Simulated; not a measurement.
The cost of calculations on CH3ClTe

CH3ClTe (SMILES ClC[TeH]) has 6 atoms, and is taken here as neutral and with spin multiplicity 1. A run at the CCSD(T)/def2-TZVPP level (165 basis functions) needed 51 s, on 2 threads of an Arm Neoverse V1. Every run below took under a minute.

Neighbour distances: C–Te 2.15 Å, C–Cl 1.77 Å, Te–H 1.66 Å, C–H 1.09 Å. Single points, computed with an electronic-structure code. Settings: core potential. Hardware for each run: 2 threads of an Arm Neoverse V1.

Method     Basis                       Energy (hartree)  Correlation energy (hartree)  HOMO–LUMO gap (eV)  Dipole (D)  Wall time  Notes
BLYP-D4    def2-TZVPP (165 functions)  −768.08034        –                             3.35                –           1.9 s
revPBE-D4  def2-TZVPP (165 functions)  −768.11255        –                             3.45                –           1.9 s
B97M-V     def2-TZVPP (165 functions)  −768.01715        –                             3.84                –           9.0 s
r²SCAN-D4  def2-TZVPP (165 functions)  −768.19624        –                             3.85                1.62        4.6 s      also forces
HSE06-D4   def2-TZVPP (165 functions)  −767.94949        –                             4.55                –           2.9 s
PBE0-D4    def2-TZVPP (165 functions)  −767.96171        –                             5.32                –           2.6 s
ωB97X-V    def2-TZVPP (165 functions)  −768.05154        –                             9.60                –           7.5 s
PBE-QIDH   def2-TZVPP (165 functions)  −767.70494        –                             –                   –           4.7 s      10 frozen orbitals
MP2        def2-QZVPP (299 functions)  −767.16526        −1.02504                      –                   –           12 s       10 frozen orbitals
RPA@PBE    def2-TZVPP (165 functions)  −767.29985        −1.21225                      –                   –           4.3 s      10 frozen orbitals
CCSD(T)    def2-TZVPP (165 functions)  −766.99168        −0.86818                      –                   –           51 s       10 frozen orbitals

With matching settings and hardware, PBE-QIDH/def2-TZVPP took about 2.4 times as long as BLYP-D4/def2-TZVPP, RPA@PBE/def2-TZVPP about 2.2 times and CCSD(T)/def2-TZVPP about 26 times. No ratio to BLYP-D4/def2-TZVPP is drawn for r²SCAN-D4/def2-TZVPP or MP2/def2-QZVPP, since the runs differ in settings.

The CCSD(T)/def2-TZVPP run was launched with:
    dft run in.yaml --threads 2 --pin off --events-out ev --progress --plain --max-ram 4352MiB

Each time is the wall time of a single run on a shared host, where other jobs can slow it. The times of the program are those of a development build of December 2026. Unless noted, its times include a search for a lower state from other starts. The results hold for the settings shown, and need not be converged.
